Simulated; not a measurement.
# How long does CCSD(T) take for Sn3Si2?

Sn3Si2 has 5 atoms, and is taken here as neutral and with spin multiplicity 1. A run at the CCSD(T)/def2-SVP level (114 basis functions) finished in 18 s, on 4 threads of an Arm Neoverse V2, building on an earlier run. Every run below took under a minute.

Neighbour distances: Sn–Sn 3.15 Å, Sn–Si 2.58 to 2.73 Å, Si–Si 2.38 Å. Single points, computed with an electronic-structure code. Settings: no search from other starts; core potential; started from an earlier run. Each run used 4 threads of an Arm Neoverse V2.
- PBE-D4 (def2-TZVP, 224 functions; also forces): 3.3 s; energy −1221.70795 hartree, HOMO–LUMO gap 0.37 eV, dipole 1.12 D
- r²SCAN-D4 (def2-TZVP, 224 functions): 7.5 s; energy −1222.16319 hartree, HOMO–LUMO gap 0.54 eV
- CAM-B3LYP-D4 (def2-TZVP, 224 functions): 7.0 s; energy −1221.89693 hartree, HOMO–LUMO gap 3.58 eV
- HSE06-D4 (def2-TZVP, 224 functions): 6.0 s; energy −1221.74776 hartree, HOMO–LUMO gap 0.98 eV
- PBE0-D4 (def2-TZVP, 224 functions): 8.5 s; energy −1221.76308 hartree, HOMO–LUMO gap 1.70 eV
- CCSD(T) (def2-SVP, 114 functions; 22 frozen orbitals): 18 s; energy −1218.26068 hartree, correlation energy −0.54087 hartree

No ratio to PBE-D4/def2-TZVP is drawn for the higher levels, since the runs differ in settings.

The CCSD(T)/def2-SVP run was launched with `dft run in.yaml --threads 4 --pin off --events-out ev --progress --plain --max-ram 4787MiB`.

Each time is the wall time of a single run on a shared host, where other jobs can slow it. The times of the program are those of a development build of December 2026. Results belong to these settings; their convergence is not shown here.
